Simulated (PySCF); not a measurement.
# C7H8BN: results and run times by method

C7H8BN (SMILES CB(C)C=C1C=C1C#N) has 17 atoms, and is taken here as neutral and with spin multiplicity 1. An NMR calculation at the PBE0/pcSseg-1 level (193 basis functions) finished in 63 s in PySCF, on 1 thread of an Intel Xeon Platinum 8259CL (Cascade Lake).

Neighbour distances: C–N 1.15 Å, C–C 1.33 to 1.47 Å, B–C 1.54 to 1.58 Å, C–H 1.06 to 1.09 Å. NMR calculations with field gradients and a triplet excitation, run with PySCF 2.14.0 (with in-house routines). Settings: density fitting. Each run used 1 thread of an Intel Xeon Platinum 8259CL (Cascade Lake).

| Method | Basis | Mean C shielding (ppm) | Mean H shielding (ppm) | HOMO–LUMO gap (eV) | Wall time |
| --- | --- | --- | --- | --- | --- |
| KT3 | MINI (53 functions) | 148.7 | 27.67 | 2.59 | 22 s |
| PBE0 | pcSseg-1 (193 functions) | 92.0 | 29.25 | 4.43 | 63 s |

No cost ratio is given, since the runs differ in settings.

Each time is the wall time of a single run on a shared host, where other jobs can slow it. The results hold for the settings shown, and need not be converged.
